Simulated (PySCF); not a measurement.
# SiHOI3 at 9 levels of theory: results, times and hardware

SiHOI3 has 6 atoms, and is taken here as neutral and with spin multiplicity 1. A run at the CCSD(T)/def2-SVP level (115 basis functions) needed 1.7 min in PySCF, on 4 threads of an Intel Xeon 6975P-C (Granite Rapids).

Neighbour distances: Si–I 2.41 to 2.43 Å, Si–O 1.63 Å, O–H 0.96 Å. Single points, run with PySCF 2.14.0. Settings: density fitting; core potential. Hardware for each run: 4 threads of an Intel Xeon 6975P-C (Granite Rapids).

| Method | Basis | Energy (hartree) | Correlation energy (hartree) | HOMO–LUMO gap (eV) | Dipole (D) | Wall time | Notes |
| --- | --- | --- | --- | --- | --- | --- | --- |
| PBE-D4 | def2-TZVPP (237 functions) | −1258.41873 | – | 3.74 | 1.18 | 17 s |  |
| SVWN5 | def2-TZVPP (237 functions) | −1255.77858 | – | 3.66 | 1.22 | 14 s |  |
| r²SCAN-D4 | def2-TZVPP (237 functions) | −1258.96177 | – | 4.24 | 1.24 | 21 s |  |
| B3LYP-D4 | def2-TZVPP (237 functions) | −1258.98466 | – | 5.15 | 1.22 | 16 s |  |
| PBE0-D4 | def2-TZVPP (237 functions) | −1258.52126 | – | 5.62 | 1.22 | 15 s |  |
| ωB97M-V | def2-TZVPP (237 functions) | −1258.58281 | – | 9.50 | 1.25 | 48 s |  |
| B2PLYP | def2-TZVPP (237 functions) | −1258.00070 | – | – | – | 13 s | 18 frozen orbitals |
| MP2 | def2-TZVPP (237 functions) | −1256.42907 | −1.84434 | – | – | 5.7 s | 18 frozen orbitals |
| CCSD(T) | def2-SVP (115 functions) | −1255.01789 | −0.67381 | – | – | 1.7 min | 18 frozen orbitals |

On like hardware and at like settings, ωB97M-V/def2-TZVPP took about 2.9 times as long as PBE-D4/def2-TZVPP, B2PLYP/def2-TZVPP about 0.78 times and MP2/def2-TZVPP about 0.35 times. A ratio under one can come from fewer iterations or a quieter host. No ratio to PBE-D4/def2-TZVPP is drawn for CCSD(T)/def2-SVP, since the runs differ in settings.

The CCSD(T)/def2-SVP run was launched with `python input.py`.

Times are wall-clock times, each measured once on a shared host, where other jobs can slow it. Results belong to these settings; their convergence is not shown here.
